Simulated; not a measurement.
# Timings for SiN2H: PBE, B2PLYP and more

SiN2H has 4 atoms, and is taken here as neutral and with spin multiplicity 4, which need not be its ground state. A run at the B2PLYP/def2-QZVPP level (214 basis functions) needed 26 s, on 1 thread of an Arm Neoverse V1.

Neighbour distances: Si–N 1.66 Å, N–N 1.55 Å, Si–H 1.47 Å. Single points, computed with an electronic-structure code. Settings: unrestricted. Each one ran with 1 thread of an Arm Neoverse V1.

| Method | Basis | Energy (hartree) | Correlation energy (hartree) | Wall time | Notes |
| --- | --- | --- | --- | --- | --- |
| BLYP | def2-QZVPP (214 functions) | −399.39096 | – | 22 s |  |
| PBE | def2-QZVPP (214 functions) | −399.13863 | – | 21 s |  |
| B97M-V | def2-QZVPP (214 functions) | −399.30036 | – | 74 s |  |
| r²SCAN | def2-QZVPP (214 functions) | −399.32137 | – | 41 s |  |
| HF | def2-QZVPP (214 functions) | −398.21689 | – | 56 s |  |
| B3LYP | def2-QZVPP (214 functions) | −399.41453 | – | 21 s |  |
| PBE0 | def2-QZVPP (214 functions) | −399.14770 | – | 9.5 s |  |
| ωB97M-V | def2-QZVPP (214 functions) | −399.33443 | – | 1.7 min |  |
| B2PLYP | def2-QZVPP (214 functions) | −399.20467 | – | 26 s | 7 frozen orbitals |
| RPA@PBE | cc-pVDZ (51 functions) | −398.73608 | −0.63237 | 3.7 s | 7 frozen orbitals |

No ratio to PBE/def2-QZVPP is drawn for the higher levels, because of different settings or searches for a lower state.

The B2PLYP/def2-QZVPP run was launched with `dft run in.yaml --threads 1 --pin off --events-out ev --progress --plain --max-ram 2393MiB`.

Each time is the wall time of a single run on a host shared with other jobs, which makes it rough. The program was a development build of December 2026, and later builds may differ in speed. Unless noted, its times include a search for a lower state from other starts. The results hold for the settings shown, and need not be converged.
